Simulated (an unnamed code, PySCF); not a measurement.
# Timings for C2H7B: PBE, CCSD(T) and more

C2H7B has 10 atoms, and is taken here as neutral and with spin multiplicity 1. A run at the CCSD(T)/def2-QZVPP level (381 basis functions) finished in 14 s in the unnamed code, on one NVIDIA H100 GPU and 4 threads of an AMD EPYC 7R13 (Zen 3).

Neighbour distances: B–C 1.56 Å, C–H 1.10 to 1.11 Å, B–H 1.21 Å. Single points, computed with the unnamed code. Settings: no search from other starts. Each one ran with 4 threads of an AMD EPYC 7R43 (Zen 3).

| Method | Basis | Energy (hartree) | Correlation energy (hartree) | HOMO–LUMO gap (eV) | Wall time | Notes |
| --- | --- | --- | --- | --- | --- | --- |
| PBE-D4 | def2-TZVP (135 functions) | −105.14294 | – | 5.60 | 0.90 s | started from an earlier run |
| revPBE-D4 | def2-TZVP (135 functions) | −105.28987 | – | 5.69 | 0.90 s | started from an earlier run |
| B97M-V | def2-TZVP (135 functions) | −105.32027 | – | 6.35 | 3.1 s | started from an earlier run |
| r²SCAN-D4 | def2-TZVP (135 functions) | −105.23499 | – | 6.34 | 1.6 s | started from an earlier run |
| HF | STO-3G (22 functions) | −103.26053 | – | 18.31 | 0.15 s |  |
| B3LYP-D4 | def2-TZVP (135 functions) | −105.33039 | – | 7.63 | 1.2 s | started from an earlier run |
| HSE06-D4 | def2-TZVP (135 functions) | −105.16188 | – | 7.24 | 1.4 s | started from an earlier run |
| LC-ωPBE | def2-TZVP (135 functions) | −105.23940 | – | 13.20 | 1.3 s | started from an earlier run |
| PBE-QIDH | def2-TZVP (135 functions) | −105.14505 | – | – | 1.7 s | 3 frozen orbitals; started from an earlier run |
| MP2 | def2-TZVP (135 functions) | −104.97648 | −0.44478 | – | 0.85 s | 3 frozen orbitals; started from an earlier run |
| RPA@PBE | def2-TZVP (135 functions) | −105.29325 | −0.78766 | – | 2.0 s | 3 frozen orbitals; started from an earlier run |
| CCSD(T) | def2-TZVPP (191 functions) | −105.05673 | −0.52291 | – | 21 s | 3 frozen orbitals; started from an earlier run |

No ratio to PBE-D4/def2-TZVP is drawn for the higher levels, because of different settings or a start from an earlier run.

Another geometry was used too. Neighbour distances: B–C 1.56 Å, C–H 1.09 to 1.10 Å, B–H 1.20 Å. Single points, run with PySCF 2.14.0. Settings: def2-TZVPP (191 functions); density fitting. Each one ran with 2 threads of an Intel Xeon Platinum 8259CL (Cascade Lake).

| Method | Energy (hartree) | Correlation energy (hartree) | HOMO–LUMO gap (eV) | Dipole (D) | Notes |
| --- | --- | --- | --- | --- | --- |
| PBE-D4 | −105.14512 | – | 5.62 | 0.47 |  |
| r²SCAN-D4 | −105.23793 | – | 6.36 | 0.46 |  |
| ωB97M-V | −105.23567 | – | 12.33 | 0.43 |  |
| PBE-QIDH | −105.15404 | – | – | – | 3 frozen orbitals |
| MP2 | −104.99720 | −0.46269 | – | – | 3 frozen orbitals |
| CCSD(T) | −105.05731 | −0.52281 | – | – | 3 frozen orbitals |

MP2 gives 89 % of the correlation energy of CCSD(T).

Neighbour distances at the start: B–C 1.60 Å, C–H 1.11 Å, B–H 1.19 Å. Geometry optimisations, run with the unnamed code.

| Method | Basis | Energy (hartree) | Dipole (D) | Wall time | Hardware |
| --- | --- | --- | --- | --- | --- |
| r²SCAN | cc-pVDZ (77 functions) | −105.19852 | 0.51 | 17 s | 1 thread, AMD EPYC 9R45 (Zen 5) |
| PBE0-D4 | def2-SVPD (116 functions) | −105.06204 | 0.44 | 21 s | 2 threads, Intel Xeon Platinum 8488C (Sapphire Rapids) |

No ratio is drawn from the two times, since the runs differ in hardware and settings.

Neighbour distances: B–C 1.56 Å, C–H 1.09 to 1.10 Å, B–H 1.20 Å. The geometry need not be a minimum. Single points, computed with the unnamed code.

| Method | Basis | Energy (hartree) | Correlation energy (hartree) | Wall time | Hardware | Notes |
| --- | --- | --- | --- | --- | --- | --- |
| PBE-D4 | def2-TZVPP (191 functions) | −105.14503 | – | 0.91 s | 4 threads, AMD EPYC 7R13 (Zen 3) |  |
| CCSD(T) | def2-QZVPP (381 functions) | −105.08669 | −0.54693 | 14 s | 1 × NVIDIA H100 + 4 threads, AMD EPYC 7R13 (Zen 3) | 3 frozen orbitals |

No ratio is drawn from the two times, since the runs differ in hardware and settings.

The CCSD(T)/def2-QZVPP run was launched with `dft run in.yaml --threads 4 --pin off --events-out ev --progress --plain --max-ram 66560MiB --backend cuda --devices 0, --max-vram 37GiB`.

Times are wall-clock times, each measured once on a shared host, where other jobs can slow it. Other jobs may have used the GPU too. The times of the unnamed code are those of a development build of December 2026. Unless noted, its times include a search for a lower state from other starts. The results hold for the settings shown, and need not be converged.
